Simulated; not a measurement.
# The cost of calculations on CH3FN2Si

CH3FN2Si (SMILES N[SiH]1N=C1F) has 8 atoms, and is taken here as neutral and with spin multiplicity 3, which need not be its ground state. A run at the CAM-B3LYP/cc-pVTZ-DK level (196 basis functions) needed 6.0 s, on 2 threads of an Intel Xeon 6975P-C (Granite Rapids). Every run below took under ten seconds.

Neighbour distances include: Si–N 1.68 to 1.77 Å, Si–C 1.76 Å, C–F 1.32 Å, C–N 1.27 Å. Single point with forces, run with an electronic-structure code. Settings: cc-pVTZ-DK (196 functions); unrestricted. CAM-B3LYP took 6.0 s on 2 threads of an Intel Xeon 6975P-C (Granite Rapids). Result: energy −539.37891 hartree, dipole 4.55 D.

Another geometry was used too. Neighbour distances include: Si–N 1.88 to 1.99 Å, Si–C 1.98 Å, C–F 1.48 Å, C–N 1.42 Å. The geometry need not be a minimum. Single point, computed with an electronic-structure code. Settings: def2-mTZVP (107 functions); unrestricted. PBEsol took 4.1 s on 2 threads of an Intel Xeon 6975P-C (Granite Rapids). Result: energy −536.81195 hartree.

The CAM-B3LYP/cc-pVTZ-DK run was launched with `dft run in.yaml --threads 2 --pin off --events-out ev --progress --plain --max-ram 4352MiB`.

Times are wall-clock times, each measured once on a shared host, where other jobs can slow it. The times of the program are those of a development build of December 2026. Unless noted, its times include a search for a lower state from other starts. The results hold for the settings shown, and need not be converged.
